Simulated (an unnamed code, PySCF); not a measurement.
# C3H10Ge: results and run times by method

C3H10Ge (SMILES [CH3][GeH]([CH3])[CH3]) has 14 atoms, and is taken here as neutral and with spin multiplicity 1. A run at the CCSD(T)/def2-TZVPP level (281 basis functions) needed 2.8 min in the unnamed code, on 4 threads of an Intel Xeon Platinum 8488C (Sapphire Rapids).

Neighbour distances: Ge–C 1.96 Å, Ge–H 1.55 Å, C–H 1.09 Å. Single points, computed with the unnamed code. Each run used 4 threads of an Intel Xeon Platinum 8488C (Sapphire Rapids).

| Method | Basis | Energy (hartree) | Correlation energy (hartree) | HOMO–LUMO gap (eV) | Dipole (D) | Wall time | Notes |
| --- | --- | --- | --- | --- | --- | --- | --- |
| BLYP-D4 | def2-TZVPP (281 functions) | −2197.39263 | – | 7.20 | – | 1.9 s |  |
| revPBE-D4 | def2-TZVPP (281 functions) | −2197.23117 | – | 7.38 | – | 1.8 s |  |
| B97M-V | def2-TZVPP (281 functions) | −2197.02111 | – | 7.81 | – | 6.5 s |  |
| r²SCAN-D4 | def2-TZVPP (281 functions) | −2197.31934 | – | 8.43 | 0.54 | 3.7 s | also forces |
| HSE06-D4 | def2-TZVPP (281 functions) | −2196.98860 | – | 8.60 | – | 2.9 s |  |
| LC-ωPBE | def2-TZVPP (281 functions) | −2197.06689 | – | 14.13 | – | 2.3 s |  |
| PBE0-D4 | def2-TZVPP (281 functions) | −2196.99701 | – | 9.37 | – | 2.6 s |  |
| PBE-QIDH | def2-TZVPP (281 functions) | −2196.65126 | – | – | – | 4.5 s | 12 frozen orbitals |
| MP2 | def2-QZVPP (560 functions) | −2196.00882 | −1.10624 | – | – | 22 s | 12 frozen orbitals |
| RPA@PBE | def2-TZVPP (281 functions) | −2196.15894 | −1.35719 | – | – | 4.1 s | 12 frozen orbitals |
| CCSD(T) | def2-TZVPP (281 functions) | −2195.74314 | −0.88791 | – | – | 2.8 min | 12 frozen orbitals |

At the same numerical settings on the same kind of machine, PBE-QIDH/def2-TZVPP took about 2.4 times as long as BLYP-D4/def2-TZVPP, RPA@PBE/def2-TZVPP about 2.2 times and CCSD(T)/def2-TZVPP about 88 times. No ratio to BLYP-D4/def2-TZVPP is drawn for r²SCAN-D4/def2-TZVPP or MP2/def2-QZVPP, since the runs differ in settings.

Neighbour distances: Ge–C 1.96 Å, Ge–H 1.55 Å, C–H 1.09 Å. Single points, computed with PySCF 2.14.0. Settings: density fitting. Each one ran with 2 threads of an Intel Xeon 6975P-C (Granite Rapids).

| Method | Basis | Energy (hartree) | Correlation energy (hartree) | HOMO–LUMO gap (eV) | Dipole (D) | Notes |
| --- | --- | --- | --- | --- | --- | --- |
| PBE-D4 | def2-TZVPP (281 functions) | −2196.91359 | – | 7.35 | 0.53 |  |
| r²SCAN-D4 | def2-TZVPP (281 functions) | −2197.31941 | – | 8.43 | 0.54 |  |
| PBE0-D4 | def2-TZVPP (281 functions) | −2196.99712 | – | 9.37 | 0.52 |  |
| PBE-QIDH | def2-TZVPP (281 functions) | −2196.65121 | – | – | – | 12 frozen orbitals |
| MP2 | def2-TZVPP (281 functions) | −2195.66469 | −0.80952 | – | – | 12 frozen orbitals |
| CCSD(T) | def2-TZVP (201 functions) | −2195.71387 | −0.86218 | – | – | 12 frozen orbitals |

The CCSD(T)/def2-TZVPP run was launched with `dft run in.yaml --threads 4 --pin off --events-out ev --progress --plain --max-ram 10444MiB`.

Each time is the wall time of a single run on a host shared with other jobs, which makes it rough. The times of the unnamed code are those of a development build of December 2026. Unless noted, its times include a search for a lower state from other starts. The results hold for the settings shown, and need not be converged.
